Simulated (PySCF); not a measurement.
# C3H7O at 5 levels of theory: results, times and hardware

C3H7O (SMILES C[C-](C)O) has 11 atoms, and is taken here with a charge of −1 and with spin multiplicity 1. A run at the HSE06/ma-def2-TZVP level (182 basis functions) took 23 s in PySCF, on 1 thread of an Arm Neoverse N1.

Neighbour distances: C–O 1.47 Å, C–C 1.51 Å, O–H 0.96 Å, C–H 1.10 to 1.14 Å. Single points, computed with PySCF 2.14.0 (with in-house routines). Settings: ma-def2-TZVP (182 functions); density fitting. Hardware for each run: 1 thread of an Arm Neoverse N1.
- r²SCAN-D3(BJ): 36 s; energy −193.65488 hartree, HOMO–LUMO gap 1.65 eV
- HF: 2.9 s; energy −192.51032 hartree, HOMO–LUMO gap 5.76 eV
- CAM-B3LYP-D3(BJ): 13 s; energy −193.67776 hartree, HOMO–LUMO gap 4.03 eV
- HSE06: 23 s; energy −193.55387 hartree, HOMO–LUMO gap 1.76 eV
- PBE0-D3(BJ): 10 s; energy −193.54206 hartree, HOMO–LUMO gap 2.41 eV

No ratio to r²SCAN-D3(BJ) is drawn for CAM-B3LYP-D3(BJ), HSE06 or PBE0-D3(BJ), since the runs differ in settings. The highest filled level lies above zero in at least one run, where the extra charge is then held only by the finite basis.

Times are wall-clock times, each measured once on a shared host, where other jobs can slow it. The results hold for the settings shown, and need not be converged.
